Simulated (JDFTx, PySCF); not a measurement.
# GeH4S at 3 levels of theory: results, times and hardware

The system is GeH4S in a periodic box. A run at the G₀W₀@PBE0 level (6 atoms, 1×1×1 k mesh) needed 37 s in PySCF, on 2 threads of an Arm Neoverse V1, building on an earlier run.

Cell: 6 atoms, edges of 12.000, 13.000 and 12.000 Å, angles of 90°. Single points, run with PySCF 2.14.0. Settings: Gaussian basis pob-tzvp-rev2 (all-electron); a 1×1×1 k mesh; no spin polarisation; integrals read from an earlier run. Each run used 2 threads of an Arm Neoverse V1.

| Method | Gap (eV) | Correlation energy (eV/atom) | Wall time | Notes |
| --- | --- | --- | --- | --- |
| RPA@PBE | – | −2.787 | 34 s | 14 frozen bands; time includes a second solve with a finite-size correction |
| G₀W₀@PBE0 | 12.03 | – | 37 s | 14 frozen bands |

No cost ratio is given, because of a start from an earlier run. The 12.03 eV of G₀W₀@PBE0 is a quasiparticle gap; its starting point has 7.90 eV.

The cell is the same as above. Single point with forces, computed with JDFTx 1.7.0 (patched build). Settings: plane waves to 1061 eV with PseudoDojo-SR-LDA-0.4.1-standard with smoothed tails; a 1×1×1 k mesh; no spin polarisation. LDA result: largest force 0.366 eV/Å.

The G₀W₀@PBE0 run was launched with `OMP_NUM_THREADS=2 python -u run.py > log`.

Times are wall-clock times, each measured once on a shared host, where other jobs can slow it. Gaps lie between the cell's highest filled and lowest empty level on the k mesh. The results hold for the settings shown, and need not be converged.
